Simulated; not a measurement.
# What LDA and CCSD(T) cost for CH4ClF3MoO2

CH4ClF3MoO2 (SMILES C[O][Mo]([OH])([F])([F])([F])[Cl]) has 12 atoms, and is taken here as neutral and with spin multiplicity 1. A run at the CCSD(T)/def2-TZVPP level (340 basis functions) finished in 35 s, on one NVIDIA H100 GPU and 2 threads of an AMD EPYC 7R13 (Zen 3). Every run below took under a minute.

Neighbour distances include: Mo–Cl 2.32 Å, Mo–F 1.85 Å, Mo–O 1.79 to 1.87 Å, C–O 1.39 Å. Single points, computed with an electronic-structure code. Settings: core potential. Each one ran with one NVIDIA H100 GPU and 2 threads of an AMD EPYC 7R13 (Zen 3).

| Method | Basis | Energy (hartree) | Correlation energy (hartree) | HOMO–LUMO gap (eV) | Dipole (D) | Wall time | Notes |
| --- | --- | --- | --- | --- | --- | --- | --- |
| LDA | def2-TZVPP (340 functions) | −1014.45465 | – | 2.84 | – | 3.3 s |  |
| SVWN5 | def2-TZVPP (340 functions) | −1014.48054 | – | – | – | 21 s |  |
| B97M-V | def2-TZVPP (340 functions) | −1019.09687 | – | 3.16 | – | 4.6 s |  |
| r²SCAN-D4 | def2-TZVPP (340 functions) | −1019.16973 | – | 3.10 | 4.59 | 4.7 s | also forces |
| CAM-B3LYP-D4 | def2-TZVPP (340 functions) | −1019.17729 | – | 7.11 | – | 8.5 s |  |
| HSE06-D4 | def2-TZVPP (340 functions) | −1018.65759 | – | 4.00 | – | 10 s |  |
| PBE0-D4 | def2-TZVPP (340 functions) | −1018.68697 | – | 4.78 | – | 5.5 s |  |
| PBE-QIDH | def2-TZVPP (340 functions) | −1018.46259 | – | – | – | 6.0 s | 11 frozen orbitals |
| MP2 | def2-QZVPP (613 functions) | −1018.04771 | −2.41710 | – | – | 13 s | 11 frozen orbitals |
| RPA@PBE | def2-TZVPP (340 functions) | −1018.73151 | −3.30001 | – | – | 16 s | 11 frozen orbitals |
| CCSD(T) | def2-TZVPP (340 functions) | −1017.88025 | −2.29185 | – | – | 35 s | 11 frozen orbitals |

No ratio to LDA/def2-TZVPP is drawn for the higher levels, because of different settings or a GPU on a shared host.

The CCSD(T)/def2-TZVPP run was launched with `dft run in.yaml --threads 2 --pin off --events-out ev --progress --plain --max-ram 32768MiB --backend cuda --devices 0, --max-vram 18GiB`.

Times are wall-clock times, each measured once on a shared host, where other jobs can slow it. Other jobs may have used the GPU too. The program was a development build of December 2026, and later builds may differ in speed. Unless noted, its times include a search for a lower state from other starts. Results belong to these settings; their convergence is not shown here.
